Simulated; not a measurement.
# How long does r²SCAN0 take for CH4ClGaOSi?

CH4ClGaOSi has 9 atoms, and is taken here as neutral and with spin multiplicity 3, which need not be its ground state. A run at the r²SCAN0-D3(BJ)-ATM/x2c-TZVPPall level (250 basis functions) took 95 s, on 4 threads of an Arm Neoverse V2.

Neighbour distances include: Ga–O 1.83 Å, Si–Cl 2.08 Å, Si–C 1.88 Å, C–O 1.40 Å. Single points, computed with an electronic-structure code. Each one ran with 4 threads of an Arm Neoverse V2.

| Method | Basis | Energy (hartree) | Dipole (D) | Wall time | Notes |
| --- | --- | --- | --- | --- | --- |
| PBE-D3(BJ)-ATM | def2-SVPD (164 functions) | −2788.91551 | 2.18 | 24 s | restricted open-shell; also forces |
| r²SCAN0-D3(BJ)-ATM | x2c-TZVPPall (250 functions) | −2811.20611 | – | 95 s | unrestricted |

No ratio is drawn from the two times, since the runs differ in settings.

The r²SCAN0-D3(BJ)-ATM/x2c-TZVPPall run was launched with `dft run in.yaml --threads 4 --pin off --events-out ev --progress --plain --max-ram 10444MiB`.

Times are wall-clock times, each measured once on a shared host, where other jobs can slow it. The program was a development build of December 2026, and later builds may differ in speed. Unless noted, its times include a search for a lower state from other starts. The results hold for the settings shown, and need not be converged.
